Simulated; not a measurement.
# C39H23F3O7: results and run times by method

C39H23F3O7 (SMILES COc1ccc(-c2ccc(-c3ccc(-c4ccc(-c5ccc(-c6ccc(-c7ccc(-c8ccc(C(F)=C(F)F)cc8)o7)o6)o5)o4)o3)o2)cc1) has 72 atoms, and is taken here as neutral and with spin multiplicity 1. A run at the PBE0-D4/def2-SVP level (801 basis functions) finished in 17 s, on one NVIDIA H100 GPU and 4 threads of an AMD EPYC 7R13 (Zen 3), building on an earlier run.

Neighbour distances: C–F 1.31 to 1.35 Å, C–O 1.35 to 1.41 Å, C–C 1.35 to 1.46 Å, C–H 1.09 to 1.10 Å. Single points, run with an electronic-structure code. Settings: def2-SVP (801 functions); no search from other starts; density fitting; started from an earlier run. Hardware for each run: one NVIDIA H100 GPU and 4 threads of an AMD EPYC 7R13 (Zen 3).
- PBE-D4 (also forces): 12 s; energy −2321.75760 hartree, HOMO–LUMO gap 1.59 eV, dipole 4.25 D
- r²SCAN-D4: 9.5 s; energy −2323.09900 hartree, HOMO–LUMO gap 1.69 eV
- PBE0-D4 (also forces): 17 s; energy −2321.82162 hartree, HOMO–LUMO gap 2.86 eV, dipole 4.32 D

No ratio to PBE-D4 is drawn for r²SCAN-D4 or PBE0-D4, because of different settings or a start from an earlier run.

The PBE0-D4 run was launched with `dft run in.yaml --threads 4 --pin off --events-out ev --progress --plain --max-ram 66560MiB --backend cuda --devices 0, --max-vram 37GiB`.

Times are wall-clock times, each measured once on a shared host, where other jobs can slow it. Other jobs may have used the GPU too. The program was a development build of December 2026, and later builds may differ in speed. The results hold for the settings shown, and need not be converged.
